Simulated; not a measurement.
# The cost of calculations on Si2H4S2

Si2H4S2 has 8 atoms, and is taken here with a charge of +1 and with spin multiplicity 2. A run at the B3LYP/pcseg-2 level (192 basis functions) finished in 14 s, on 4 threads of an Arm Neoverse V1. Every run below took under a minute.

Neighbour distances: Si–S 2.16 Å, Si–H 1.49 Å. Single points, run with an electronic-structure code. Settings: unrestricted. Hardware for each run: 4 threads of an Arm Neoverse V1.
- PBE-D4 (def2-TZVP, 172 functions; no search from other starts; started from an earlier run): 2.9 s; energy −1376.95605 hartree
- r²SCAN-D4 (def2-TZVP, 172 functions; no search from other starts; started from an earlier run): 7.0 s; energy −1377.48224 hartree
- B3LYP (pcseg-2, 192 functions): 14 s; energy −1377.67711 hartree
- PBE0-D4 (def2-TZVP, 172 functions; no search from other starts; started from an earlier run): 4.9 s; energy −1377.06596 hartree

No ratio to PBE-D4/def2-TZVP is drawn for r²SCAN-D4/def2-TZVP, B3LYP/pcseg-2 or PBE0-D4/def2-TZVP, because of different settings or a start from an earlier run.

The B3LYP/pcseg-2 run was launched with `dft run in.yaml --threads 4 --pin off --events-out ev --progress --plain --max-ram 3916MiB`.

Times are wall-clock times, each measured once on a shared host, where other jobs can slow it. The times of the program are those of a development build of December 2026. Unless noted, its times include a search for a lower state from other starts. The results hold for the settings shown, and need not be converged.
